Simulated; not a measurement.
# Timings for SiOF: PBE, CCSD(T) and more

SiOF has 3 atoms, and is taken here with a charge of +1 and with spin multiplicity 3, which need not be its ground state. A run at the CCSD(T)/def2-QZVPP level (184 basis functions) needed 2.8 min, on 4 threads of an Arm Neoverse V2. Every run below took under five minutes.

Neighbour distances: Si–F 1.59 Å, Si–O 1.52 Å. Single points, run with an electronic-structure code.

| Method | Basis | Energy (hartree) | Correlation energy (hartree) | Wall time | Hardware | Notes |
| --- | --- | --- | --- | --- | --- | --- |
| PBE | cc-pVDZ (46 functions) | −463.80878 | – | 2.6 s | 1 thread, Arm Neoverse V1 | unrestricted |
| r²SCAN | cc-pVDZ (46 functions) | −464.02680 | – | 6.0 s | 1 thread, Arm Neoverse V1 | unrestricted; also forces |
| HF | cc-pVDZ (46 functions) | −462.87069 | – | 0.87 s | 1 thread, Arm Neoverse V1 | unrestricted |
| B3LYP | cc-pVDZ (46 functions) | −464.14058 | – | 2.5 s | 1 thread, Arm Neoverse V1 | unrestricted |
| r²SCAN0 | cc-pVDZ (46 functions) | −463.99673 | – | 4.8 s | 1 thread, Arm Neoverse V1 | unrestricted |
| ωB97M-V | cc-pVDZ (46 functions) | −464.07018 | – | 12 s | 1 thread, Arm Neoverse V1 | unrestricted; also forces |
| PBE-QIDH | cc-pVDZ (46 functions) | −463.67442 | – | 3.2 s | 1 thread, Arm Neoverse V1 | 7 frozen orbitals; unrestricted |
| RPA@PBE | cc-pVDZ (46 functions) | −463.44418 | −0.62576 | 4.5 s | 1 thread, Arm Neoverse V1 | 7 frozen orbitals; unrestricted |
| CCSD | cc-pVDZ (46 functions) | −463.26930 | −0.39861 | 5.5 s | 1 thread, Arm Neoverse V1 | 7 frozen orbitals; unrestricted |
| CCSD(T) | cc-pVDZ (46 functions) | −463.27849 | −0.40780 | 11 s | 1 thread, Arm Neoverse V1 | 7 frozen orbitals; unrestricted; also forces |
| CCSD(T) | def2-TZVPP (104 functions) | −463.51165 | −0.52671 | 21 s | 1 × NVIDIA H100 + 2 threads, AMD EPYC 7R13 (Zen 3) | 7 frozen orbitals; unrestricted |
| CCSD(T) | def2-QZVPP (184 functions) | −463.57426 | −0.57145 | 2.8 min | 4 threads, Arm Neoverse V2 | 7 frozen orbitals; unrestricted |
| CCSDT(Q) | cc-pVDZ (46 functions) | −463.28069 | −0.40999 | 69 s | 1 thread, Arm Neoverse V1 | 7 frozen orbitals; unrestricted |
| full CI | STO-3G (19 functions) | −457.30033 | – | 1.6 s | 1 thread, Arm Neoverse V1 | 7 frozen orbitals; restricted open-shell |

No ratio to PBE/cc-pVDZ is drawn for the higher levels, because of different hardware or settings or searches for a lower state. CCSDT(Q)/cc-pVDZ lies 2.20 millihartree below CCSD(T)/cc-pVDZ.

Another geometry was used too. Neighbour distances: Si–F 1.60 Å, Si–O 1.72 Å. Single points, run with an electronic-structure code. Settings: cc-pVDZ (46 functions). Each run used 1 thread of an Arm Neoverse V1.

| Method | Energy (hartree) | Correlation energy (hartree) | Wall time | Notes |
| --- | --- | --- | --- | --- |
| PBE | −463.83683 | – | 2.5 s | unrestricted |
| MP2 | −463.27675 | −0.39681 | 3.2 s | 7 frozen orbitals; restricted open-shell |

No cost ratio is given, since the runs differ in settings.

The CCSD(T)/def2-QZVPP run was launched with `dft run in.yaml --threads 4 --pin off --events-out ev --progress --plain --max-ram 9574MiB`.

Times are wall-clock times, each measured once on a shared host, where other jobs can slow it. Other jobs may have used the GPU too. The times of the program are those of a development build of December 2026. Unless noted, its times include a search for a lower state from other starts. The results hold for the settings shown, and need not be converged.
